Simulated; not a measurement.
# How long does r²SCAN take for CH4GaLi?

CH4GaLi has 7 atoms, and is taken here as neutral and with spin multiplicity 1. A run at the r²SCAN-D4/def2-SVP level (75 basis functions) took 2.3 s, on 1 thread of an Arm Neoverse V1. Every run below took under ten seconds.

Neighbour distances include: Ga–C 2.14 Å, Li–Ga 2.47 Å, Li–C 2.41 Å, Ga–H 1.72 Å. Single points, run with an electronic-structure code. Each run used 1 thread of an Arm Neoverse V1.

| Method | Basis | Energy (hartree) | Wall time | Notes |
| --- | --- | --- | --- | --- |
| r²SCAN-D4 | def2-SVP (75 functions) | −1972.51983 | 2.3 s | no search from other starts |
| HF | STO-3G (32 functions) | −1947.86371 | 0.24 s |  |

No cost ratio is given, since the runs differ in settings.

The r²SCAN-D4/def2-SVP run was launched with `dft run input.yaml --threads 1 --pin off --max-ram 2610MiB --events-out events.jsonl --progress --plain --runs-dir runs`.

Times are wall-clock times, each measured once on a shared host, where other jobs can slow it. The times of the program are those of a development build of December 2026. Unless noted, its times include a search for a lower state from other starts. Results belong to these settings; their convergence is not shown here.
